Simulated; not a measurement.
# NaCu2O2 at 2 levels of theory: results, times and hardware

The system is a crystal of composition NaCu2O2. A relaxation of cell and atoms at the r²SCAN level (20 atoms, 4×9×2 k mesh) needed 1.8 min, on 6 threads of an AMD EPYC 9R14 (Zen 4).

Starting cell: 20 atoms, space group Pnma, edges of 6.183, 2.935 and 13.209 Å, angles of 90°, 11.98 Å³ per atom. Relaxations of cell and atoms, computed with an electronic-structure code.
- PBE (plane waves to 420 eV with PAW; 6×12×4 mesh; spin-polarised; also populations): 12 min on 8 threads of an AMD EPYC 7R43 (Zen 3); relaxed volume 12.52 Å³/atom, gap 0.04 eV, net moment 3.97 μB
- r²SCAN (plane waves to 500 eV with PAW (an earlier set); 4×9×2 mesh; no spin polarisation): 1.8 min on 6 threads of an AMD EPYC 9R14 (Zen 4); relaxed volume 11.92 Å³/atom, no gap

No cost ratio is given, since the runs differ in hardware and settings.

The r²SCAN run was launched with `dft run input.yaml --threads 6 --pin off --max-ram 14336MiB --backend cpu --events-out ev --progress --plain --runs-dir out`.

Times are wall-clock times, each measured once on a host shared with other jobs, which makes it rough. The times of the program are those of a development build of December 2026. With spin, its times can include a search for a lower state. Gaps are read on the k mesh, which can miss the band edges. The results hold for the settings shown, and need not be converged.
